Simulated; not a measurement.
# C3H12ClGeN3 at 3 levels of theory: results, times and hardware

C3H12ClGeN3 has 20 atoms, and is taken here as neutral and with spin multiplicity 3, which need not be its ground state. A run at the PBE0-D4/def2-TZVP level (343 basis functions) finished in 11 s, on one NVIDIA H100 GPU and 2 threads of an AMD EPYC 7R13 (Zen 3).

Neighbour distances include: Ge–Cl 2.20 Å, Ge–N 1.81 Å, C–N 1.45 Å, N–H 1.02 Å. Single points, run with an electronic-structure code. Settings: def2-TZVP (343 functions); unrestricted; no search from other starts. Each run used one NVIDIA H100 GPU and 2 threads of an AMD EPYC 7R13 (Zen 3).

| Method | Energy (hartree) | Wall time | Notes |
| --- | --- | --- | --- |
| PBE-D4 | −2822.16382 | 7.5 s | started from an earlier run |
| r²SCAN-D4 | −2822.80389 | 10 s | started from an earlier run |
| PBE0-D4 | −2822.25801 | 11 s |  |

No ratio to PBE-D4 is drawn for r²SCAN-D4 or PBE0-D4, because of different settings or a start from an earlier run.

The PBE0-D4 run was launched with `dft run in.yaml --threads 2 --pin off --events-out ev --progress --plain --max-ram 32768MiB --backend cuda --devices 0, --max-vram 18GiB`.

Each time is the wall time of a single run on a host shared with other jobs, which makes it rough. Other jobs may have used the GPU too. The program was a development build of December 2026, and later builds may differ in speed. Results belong to these settings; their convergence is not shown here.
